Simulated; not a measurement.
# How long does r²SCAN take for ScIn3As?

The system is a crystal of composition ScIn3As. A run at the r²SCAN level (5 atoms, 12×12×12 k mesh) took 4.4 min, on 1 thread of an Intel Xeon at 2.5 GHz (Skylake/Cascade Lake). Every run below took under ten minutes.

Cell: 5 atoms, space group R3m, edges of 10.156 Å, angles of 22.2°, 26.16 Å³ per atom. Single points with forces and stress, computed with an electronic-structure code. Settings: a 12×12×12 k mesh; no spin polarisation. Each run used 1 thread of an Intel Xeon at 2.5 GHz (Skylake/Cascade Lake).
- PBE (plane waves to 420 eV with PAW; also bands on a path, DOS, Bader charges, populations and fields on a grid): 9.0 min; no gap, pressure 0.0 GPa, largest force 0.005 eV/Å
- r²SCAN (plane waves to 500 eV with PAW): 4.4 min; no gap, pressure −1.3 GPa, largest force 0.181 eV/Å

No cost ratio is given, since the runs differ in settings.

The r²SCAN run was launched with `dft run input.yaml --threads 1 --pin off --max-ram 2560MiB --backend cpu --events-out ev --progress --plain --runs-dir out`.

Each time is the wall time of a single run on a shared host, where other jobs can slow it. The program was a development build of December 2026, and later builds may differ in speed. The results hold for the settings shown, and need not be converged.
